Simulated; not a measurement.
# LiBSi2H3Br at 2 levels of theory: results, times and hardware

LiBSi2H3Br has 8 atoms, and is taken here as neutral and with spin multiplicity 1. A run at the r²SCAN-D4/def2-SVP level (106 basis functions) took 2.4 s, on 2 threads of an Arm Neoverse V2.

Neighbour distances include: Li–Br 2.30 Å, Si–Si 2.24 Å, B–Si 1.87 Å, Li–Si 2.65 Å. Single points, run with an electronic-structure code. Each one ran with 2 threads of an Arm Neoverse V2.

| Method | Basis | Energy (hartree) | Wall time | Notes |
| --- | --- | --- | --- | --- |
| r²SCAN-D4 | def2-SVP (106 functions) | −3186.68207 | 2.4 s | no search from other starts |
| HF | STO-3G (49 functions) | −3149.28093 | 0.24 s |  |

No ratio is drawn from the two times, since the runs differ in settings.

The r²SCAN-D4/def2-SVP run was launched with `dft run input.yaml --threads 2 --pin off --max-ram 4350MiB --events-out events.jsonl --progress --plain --runs-dir runs`.

Times are wall-clock times, each measured once on a shared host, where other jobs can slow it. The program was a development build of December 2026, and later builds may differ in speed. Unless noted, its times include a search for a lower state from other starts. The results hold for the settings shown, and need not be converged.
